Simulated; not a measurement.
How long does RPA@PBE take for C6MnN6S6?

C6MnN6S6 has 19 atoms, and is taken here with a charge of −2 and with spin multiplicity 2. A run at the RPA@PBE/def2-SVP level (307 basis functions) took 12 s, on one NVIDIA H100 GPU and 2 threads of an AMD EPYC 7R13 (Zen 3), building on an earlier run. Every run below took under a minute.

Neighbour distances: Mn–N 1.91 Å, C–S 1.62 Å, C–N 1.19 Å. Single points, computed with an electronic-structure code. Settings: unrestricted; no search from other starts; started from an earlier run. Hardware for each run: one NVIDIA H100 GPU and 2 threads of an AMD EPYC 7R13 (Zen 3).

Method     Basis                      Energy (hartree)  Correlation energy (hartree)  Wall time  Notes
PBE-D4     def2-TZVP (639 functions)  −4096.05261       –                             13 s       density fitting
B97M-V     def2-TZVP (639 functions)  −4096.94648       –                             29 s       density fitting
r²SCAN-D4  def2-TZVP (639 functions)  −4097.41160       –                             16 s       density fitting
BHLYP-D4   def2-TZVP (639 functions)  −4097.40617       –                             16 s       density fitting
PBE0-D4    def2-TZVP (639 functions)  −4096.14026       –                             17 s       density fitting
ωB97M-V    def2-TZVP (639 functions)  −4097.45598       –                             41 s       density fitting
MP2        def2-SVP (307 functions)   −4090.40972       −2.88480                      11 s       47 frozen orbitals
RPA@PBE    def2-SVP (307 functions)   −4091.66474       −4.48062                      12 s       47 frozen orbitals

No ratio to PBE-D4/def2-TZVP is drawn for the higher levels, because of different settings or a start from an earlier run. The highest filled level lies above zero in at least one run, where the extra charge is then held only by the finite basis. ⟨S²⟩ of the unrestricted determinant reaches 1.80, against 0.75 for a pure spin state.

The RPA@PBE/def2-SVP run was launched with:
    dft run in.yaml --threads 2 --pin off --events-out ev --progress --plain --max-ram 32768MiB --backend cuda --devices 0, --max-vram 18GiB

Times are wall-clock times, each measured once on a shared host, where other jobs can slow it. Other jobs may have used the GPU too. The program was a development build of December 2026, and later builds may differ in speed. The results hold for the settings shown, and need not be converged.
